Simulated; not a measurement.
# Timings for GaSi2H3Cl: r²SCAN, CCSD(T) and more

GaSi2H3Cl (SMILES [SiH3][Si][Ga][Cl]) has 7 atoms, and is taken here as neutral and with spin multiplicity 2. A run at the CCSD(T)/def2-SVP level (101 basis functions) took 23 s, on 2 threads of an Intel Xeon Platinum 8259CL (Cascade Lake). Every run below took under a minute.

Neighbour distances: Ga–Cl 2.16 Å, Ga–Si 2.35 Å, Si–Si 2.42 Å, Si–H 1.50 Å. Single points, run with an electronic-structure code. Settings: unrestricted. Each one ran with 2 threads of an Intel Xeon Platinum 8259CL (Cascade Lake).
- PBE0 (def2-TZVPD, 213 functions; also forces): 21 s; energy −2965.23500 hartree, dipole 0.30 D
- MP2 (def2-TZVPP, 216 functions; 24 frozen orbitals): 21 s; energy −2963.02327 hartree, correlation energy −0.62248 hartree
- CCSD(T) (def2-SVP, 101 functions; 24 frozen orbitals): 23 s; energy −2962.36207 hartree, correlation energy −0.57126 hartree

No ratio to PBE0/def2-TZVPD is drawn for MP2/def2-TZVPP or CCSD(T)/def2-SVP, since the runs differ in settings.

Another geometry was used too. Neighbour distances: Ga–Cl 2.17 Å, Ga–Si 2.51 Å, Si–Si 2.36 Å, Si–H 1.47 to 1.48 Å. Single point, run with an electronic-structure code. Settings: def2-SVP (101 functions); unrestricted; no search from other starts. r²SCAN-D4 took 4.5 s on 2 threads of an Intel Xeon Platinum 8259CL (Cascade Lake). Result: energy −2965.18130 hartree.

The CCSD(T)/def2-SVP run was launched with `dft run input.yaml --threads 2 --pin off --max-ram 4350MiB --events-out events.jsonl --progress --plain --runs-dir runs`.

Times are wall-clock times, each measured once on a shared host, where other jobs can slow it. The times of the program are those of a development build of December 2026. Unless noted, its times include a search for a lower state from other starts. Results belong to these settings; their convergence is not shown here.
